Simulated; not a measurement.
The cost of calculations on AlH2O

AlH2O has 4 atoms, and is taken here with a charge of +1 and with spin multiplicity 5, which need not be its ground state. A run at the CCSDT(Q)/cc-pVTZ level (92 basis functions) finished in 13 s, on one NVIDIA H100 GPU and 2 threads of an AMD EPYC 7R13 (Zen 3). Every run below took under a minute.

Neighbour distances: Al–O 1.75 Å, Al–H 1.78 Å. Single points, computed with an electronic-structure code.

Method          Basis                       Energy (hartree)  Correlation energy (hartree)  Wall time  Hardware                                            Notes
BLYP            cc-pVTZ (92 functions)      −318.28445        –                             2.1 s      1 × NVIDIA H100 + 2 threads, AMD EPYC 7R13 (Zen 3)  unrestricted
PBE             cc-pVTZ (92 functions)      −318.06991        –                             1.6 s      1 × NVIDIA H100 + 2 threads, AMD EPYC 7R13 (Zen 3)  unrestricted
r²SCAN          cc-pVTZ (92 functions)      −318.23568        –                             2.0 s      1 × NVIDIA H100 + 2 threads, AMD EPYC 7R13 (Zen 3)  unrestricted
HF              cc-pVTZ (92 functions)      −317.45924        –                             3.0 s      1 thread, AMD EPYC 7R13 (Zen 3)                     unrestricted
B3LYP           cc-pVTZ (92 functions)      −318.30785        –                             1.4 s      1 × NVIDIA H100 + 2 threads, AMD EPYC 7R13 (Zen 3)  unrestricted
PBE0            cc-pVTZ (92 functions)      −318.09144        –                             1.6 s      1 × NVIDIA H100 + 2 threads, AMD EPYC 7R13 (Zen 3)  unrestricted
ωB97M-V         cc-pVTZ (92 functions)      −318.22961        –                             2.7 s      1 × NVIDIA H100 + 2 threads, AMD EPYC 7R13 (Zen 3)  unrestricted
B2PLYP          cc-pVTZ (92 functions)      −318.11693        –                             2.0 s      1 × NVIDIA H100 + 2 threads, AMD EPYC 7R13 (Zen 3)  6 frozen orbitals; unrestricted
RPA@PBE         cc-pVTZ (92 functions)      −317.87722        −0.44922                      3.0 s      1 × NVIDIA H100 + 2 threads, AMD EPYC 7R13 (Zen 3)  6 frozen orbitals; unrestricted
SC-NEVPT2(8,7)  cc-pVDZ (42 functions)      −317.58584        –                             2.0 s      1 thread, Arm Neoverse V2                           frozen core; restricted open-shell
CCSD(T)         cc-pVTZ (92 functions)      −317.71381        −0.25457                      4.7 s      1 × NVIDIA H100 + 2 threads, AMD EPYC 7R13 (Zen 3)  6 frozen orbitals; unrestricted
CCSD(T)         def2-QZVPP (187 functions)  −317.74417        −0.27223                      29 s       4 threads, Arm Neoverse V1                          6 frozen orbitals; unrestricted
CCSDT(Q)        cc-pVTZ (92 functions)      −317.71550        −0.25626                      13 s       1 × NVIDIA H100 + 2 threads, AMD EPYC 7R13 (Zen 3)  6 frozen orbitals; unrestricted
CCSDTQ          6-31G (26 functions)        −317.47054        −0.12438                      31 s       1 × NVIDIA H100 + 2 threads, AMD EPYC 7R13 (Zen 3)  6 frozen orbitals; unrestricted
full CI         6-31G (26 functions)        −317.47050        –                             35 s       1 × NVIDIA H100 + 2 threads, AMD EPYC 7R13 (Zen 3)  6 frozen orbitals; restricted open-shell

No ratio to PBE/cc-pVTZ is drawn for the higher levels, because of different hardware or settings or searches for a lower state. CCSDT(Q)/cc-pVTZ lies 1.69 millihartree below CCSD(T)/cc-pVTZ.

The CCSDT(Q)/cc-pVTZ run was launched with:
    dft run in.yaml --threads 2 --pin off --events-out ev --progress --plain --max-ram 15360MiB --backend cuda --devices 0, --max-vram 18GiB

Times are wall-clock times, each measured once on a host shared with other jobs, which makes it rough. Other jobs may have used the GPU too. The times of the program are those of a development build of December 2026. Unless noted, its times include a search for a lower state from other starts. Results belong to these settings; their convergence is not shown here.
